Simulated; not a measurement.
What PBE and RPA@PBE cost for Zn2Te

Zn2Te has 3 atoms, and is taken here as neutral and with spin multiplicity 5, which need not be its ground state. A run at the RPA@PBE/def2-TZVP level (146 basis functions) finished in 5.5 s, on 4 threads of an Arm Neoverse V1, building on an earlier run.

Neighbour distances: Zn–Te 2.78 Å. Single points, run with an electronic-structure code. Settings: unrestricted; no search from other starts. Hardware for each run: 4 threads of an Arm Neoverse V1.

Method      Basis                      Energy (hartree)  Correlation energy (hartree)  Wall time  Notes
LDA         def2-TZVP (146 functions)  −3820.54106       –                             1.6 s      core potential; started from an earlier run
PBE-D4      def2-TZVP (146 functions)  −3826.18973       –                             2.6 s      core potential; started from an earlier run
B97M-V      def2-TZVP (146 functions)  −3825.98760       –                             12 s       core potential; started from an earlier run
r²SCAN-D4   def2-TZVP (146 functions)  −3826.80247       –                             7.5 s      core potential; started from an earlier run
HF          STO-3G (63 functions)      −10062.12929      –                             8.0 s
HSE06-D4    def2-TZVP (146 functions)  −3826.23960       –                             5.5 s      core potential; started from an earlier run
PBE0-D4     def2-TZVP (146 functions)  −3826.24349       –                             5.5 s      core potential; started from an earlier run
r²SCANh-D4  def2-TZVP (146 functions)  −3826.76173       –                             8.5 s      core potential; started from an earlier run
PBE-QIDH    def2-TZVP (146 functions)  −3825.51489       –                             9.0 s      22 frozen orbitals; core potential; started from an earlier run
MP2         def2-TZVP (146 functions)  −3823.78761       −1.21540                      3.7 s      22 frozen orbitals; core potential; started from an earlier run
RPA@PBE     def2-TZVP (146 functions)  −3824.02912       −1.55062                      5.5 s      22 frozen orbitals; core potential; started from an earlier run

No ratio to PBE-D4/def2-TZVP is drawn for the higher levels, because of a start from an earlier run. ⟨S²⟩ of the unrestricted determinant reaches 6.76, against 6.00 for a pure spin state.

The RPA@PBE/def2-TZVP run was launched with:
    dft run in.yaml --threads 4 --pin off --events-out ev --progress --plain --max-ram 3916MiB

Times are wall-clock times, each measured once on a host shared with other jobs, which makes it rough. The times of the program are those of a development build of December 2026. Results belong to these settings; their convergence is not shown here.
